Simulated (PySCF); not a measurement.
# C10H13F9: results and run times by method

C10H13F9 (SMILES CC(CC(CC(C)C(F)(F)F)C(F)(F)F)C(F)(F)F) has 32 atoms, and is taken here as neutral and with spin multiplicity 1. An NMR calculation at the PBE0/6-31G* level (292 basis functions) took 2.8 min in PySCF, on 1 thread of an Arm Neoverse V1. Every run below took under five minutes.

Neighbour distances: C–F 1.34 to 1.35 Å, C–C 1.52 to 1.54 Å, C–H 1.09 Å. NMR calculation, run with PySCF 2.14.0 (with in-house routines). Settings: 6-31G* (292 functions); density fitting. PBE0 took 2.8 min on 1 thread of an Arm Neoverse V1. Result: mean C shielding 136.5 ppm, mean H shielding 30.67 ppm, HOMO–LUMO gap 12.07 eV.

Another geometry was used too. Neighbour distances: C–F 1.34 Å, C–C 1.52 to 1.54 Å, C–H 1.09 to 1.10 Å. Single point, computed with PySCF 2.14.0 (with in-house routines). Settings: 6-31G* (292 functions); density fitting. HSE06 took 2.8 min on 1 thread of an Arm Neoverse V1. Result: energy −1286.33422 hartree, HOMO–LUMO gap 10.45 eV, dipole 2.06 D.

Times are wall-clock times, each measured once on a host shared with other jobs, which makes it rough. Results belong to these settings; their convergence is not shown here.
